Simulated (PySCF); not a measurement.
# C6H8OSi: results and run times by method

C6H8OSi (SMILES C#CC1C(=O)[SiH2]C1C) has 16 atoms, and is taken here as neutral and with spin multiplicity 1. A TDDFT calculation at the B3LYP/def2-SVPD level (231 basis functions) took 59 s in PySCF, on 1 thread of an Arm Neoverse V1.

Neighbour distances include: Si–C 1.93 Å, C–O 1.20 Å, C–C 1.20 to 1.56 Å, Si–H 1.46 Å. TDDFT calculation with polarisability and fields on a grid, computed with PySCF 2.14.0 (with in-house routines). Settings: def2-SVPD (231 functions); density fitting. B3LYP (8 singlets and 3 triplets) took 59 s on 1 thread of an Arm Neoverse V1. Result: lowest singlet excitation 3.18 eV, HOMO–LUMO gap 4.70 eV.

The geometry is the same as above. NMR calculation with field gradients, run with PySCF 2.14.0 (with in-house routines). Settings: pcSseg-1 (183 functions); density fitting. PBE0 took 30 s on 1 thread of an Arm Neoverse V1. Result: mean C shielding 103.4 ppm, mean H shielding 28.78 ppm, HOMO–LUMO gap 5.20 eV.

Times are wall-clock times, each measured once on a shared host, where other jobs can slow it. Results belong to these settings; their convergence is not shown here.
